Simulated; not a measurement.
# What PBE and CCSD(T) cost for C2H5AlO

C2H5AlO has 9 atoms, and is taken here as neutral and with spin multiplicity 1. A run at the CCSD(T)/def2-TZVPP level (205 basis functions) finished in 44 s, on 2 threads of an Intel Xeon Platinum 8488C (Sapphire Rapids).

Neighbour distances include: Al–O 2.00 Å, Al–C 1.79 Å, C–C 1.32 Å, Al–H 1.57 Å. Single points, run with an electronic-structure code. Settings: def2-TZVPP (205 functions). Each run used 2 threads of an Intel Xeon Platinum 8488C (Sapphire Rapids).
- PBE-D4: 1.6 s; energy −396.53123 hartree
- r²SCAN-D4: 2.7 s; energy −396.73753 hartree
- B3LYP-D4: 2.0 s; energy −396.88885 hartree
- PBE0-D4: 2.1 s; energy −396.55658 hartree, HOMO–LUMO gap 3.43 eV
- ωB97M-V: 6.0 s; energy −396.76592 hartree
- CCSD(T) (8 frozen orbitals): 44 s; energy −396.11133 hartree, correlation energy −0.71863 hartree

On like hardware and at like settings, r²SCAN-D4 took about 1.7 times as long as PBE-D4, ωB97M-V about 3.9 times and CCSD(T) about 28 times.

The CCSD(T) run was launched with `dft run in.yaml --threads 2 --pin off --events-out ev --progress --plain --max-ram 4352MiB`.

Times are wall-clock times, each measured once on a shared host, where other jobs can slow it. The program was a development build of December 2026, and later builds may differ in speed. Unless noted, its times include a search for a lower state from other starts. The results hold for the settings shown, and need not be converged.
